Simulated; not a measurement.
# How long does CCSD(T) take for C6H4N2S?

C6H4N2S (SMILES C=Cc1cnc(C#N)s1) has 13 atoms, and is taken here as neutral and with spin multiplicity 1. A run at the CCSD(T)/def2-SVP level (150 basis functions) took 38 s, on 4 threads of an Arm Neoverse V2. Every run below took under a minute.

Neighbour distances: C–S 1.74 to 1.77 Å, C–N 1.18 to 1.36 Å, C–C 1.35 to 1.45 Å, C–H 1.10 Å. Single points, computed with an electronic-structure code. Each one ran with 4 threads of an Arm Neoverse V2.
- MP2 (def2-TZVPP, 346 functions; 13 frozen orbitals): 12 s; energy −737.54003 hartree, correlation energy −1.50027 hartree
- CCSD(T) (def2-SVP, 150 functions; 13 frozen orbitals): 38 s; energy −736.84218 hartree, correlation energy −1.32380 hartree

No cost ratio is given, since the runs differ in settings.

Another geometry was used too. Neighbour distances: C–S 1.73 to 1.76 Å, C–N 1.15 to 1.33 Å, C–C 1.33 to 1.44 Å, C–H 1.07 to 1.08 Å. Single point, run with an electronic-structure code. Settings: def2-SVP (150 functions); no search from other starts. r²SCAN-D4 took 2.2 s on 4 threads of an Arm Neoverse V2. Result: energy −738.09338 hartree.

The CCSD(T)/def2-SVP run was launched with `dft run input.yaml --threads 4 --pin off --max-ram 7830MiB --events-out events.jsonl --progress --plain --runs-dir runs`.

Each time is the wall time of a single run on a host shared with other jobs, which makes it rough. The times of the program are those of a development build of December 2026. Unless noted, its times include a search for a lower state from other starts. The results hold for the settings shown, and need not be converged.
